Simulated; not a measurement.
# What LDA and ωB97X-V cost for CH6O2Si

CH6O2Si has 10 atoms, and is taken here with a charge of +1 and with spin multiplicity 2. A run at the ωB97X-V/cc-pVTZ-DK level (208 basis functions) took 2.4 min, on 2 threads of an Arm Neoverse V1. Every run below took under five minutes.

Neighbour distances include: Si–O 1.65 Å, C–O 1.38 to 1.41 Å, Si–H 1.48 to 1.49 Å, O–H 0.96 Å. Single points, run with an electronic-structure code. Settings: unrestricted. Each one ran with 2 threads of an Arm Neoverse V1.
- LDA (def2-SVP, 90 functions; density fitting): 2.7 s; energy −478.42795 hartree
- ωB97X-V (cc-pVTZ-DK, 208 functions): 2.4 min; energy −481.98764 hartree

No ratio is drawn from the two times, since the runs differ in settings.

The ωB97X-V/cc-pVTZ-DK run was launched with `dft run in.yaml --threads 2 --pin off --events-out ev --progress --plain --max-ram 4352MiB`.

Each time is the wall time of a single run on a shared host, where other jobs can slow it. The times of the program are those of a development build of December 2026. Unless noted, its times include a search for a lower state from other starts. Results belong to these settings; their convergence is not shown here.
